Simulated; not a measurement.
# The cost of calculations on Si3H2O

Si3H2O (SMILES O1[SiH]=[Si]=[SiH]1) has 6 atoms, and is taken here as neutral and with spin multiplicity 3, which need not be its ground state. A run at the r²SCAN-D4/def2-SVP level (78 basis functions) finished in 2.9 s, on 1 thread of an Intel Xeon 6975P-C (Granite Rapids). Every run below took under ten seconds.

Neighbour distances: Si–Si 2.31 Å, Si–O 1.66 to 1.67 Å, Si–H 1.47 Å. Single points, run with an electronic-structure code. Settings: unrestricted. Each one ran with 1 thread of an Intel Xeon 6975P-C (Granite Rapids).
- r²SCAN-D4 (def2-SVP, 78 functions; no search from other starts): 2.9 s; energy −944.36735 hartree
- HF (STO-3G, 34 functions): 0.66 s; energy −931.65521 hartree

No cost ratio is given, since the runs differ in settings. ⟨S²⟩ of the unrestricted determinant reaches 2.16, against 2.00 for a pure spin state.

The r²SCAN-D4/def2-SVP run was launched with `dft run input.yaml --threads 1 --pin off --max-ram 2610MiB --events-out events.jsonl --progress --plain --runs-dir runs`.

Times are wall-clock times, each measured once on a shared host, where other jobs can slow it. The times of the program are those of a development build of December 2026. Unless noted, its times include a search for a lower state from other starts. The results hold for the settings shown, and need not be converged.
